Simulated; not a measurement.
# How long does PBE0 take for CH4ClFSi?

CH4ClFSi has 8 atoms, and is taken here as neutral and with spin multiplicity 1. A geometry optimisation at the PBE0-D4/6-31G* level (76 basis functions) took 93 s, on 1 thread of an Arm Neoverse V1. Every run below took under five minutes.

Neighbour distances: Si–F 1.65 Å, Si–C 1.92 Å, Cl–H 1.28 Å, C–H 1.09 Å. No bond of normal length joins CH3FSi and HCl, which come within 2.15 Å. Single points, computed with an electronic-structure code. Each one ran with 2 threads of an Intel Xeon at 2.5 GHz (Skylake/Cascade Lake).
- r²SCAN-D4 (def2-SVP, 84 functions; no search from other starts): 3.6 s; energy −889.58553 hartree
- HF (STO-3G, 32 functions): 0.52 s; energy −877.90629 hartree

No ratio is drawn from the two times, since the runs differ in settings.

Neighbour distances at the start: Si–F 1.63 Å, Si–C 1.89 Å, Cl–H 1.33 Å, C–H 1.10 Å. No bond of normal length joins CH3FSi and HCl, which come within 2.66 Å. Geometry optimisation, computed with an electronic-structure code. Settings: 6-31G* (76 functions). PBE0-D4 took 93 s on 1 thread of an Arm Neoverse V1. Result: energy −889.60803 hartree, dipole 4.11 D.

The PBE0-D4/6-31G* run was launched with `dft run input.yaml --threads 1 --pin off --max-ram 2048MiB --backend cpu --events-out ev --progress --plain --runs-dir out`.

Each time is the wall time of a single run on a shared host, where other jobs can slow it. The times of the program are those of a development build of December 2026. Unless noted, its times include a search for a lower state from other starts. The results hold for the settings shown, and need not be converged.
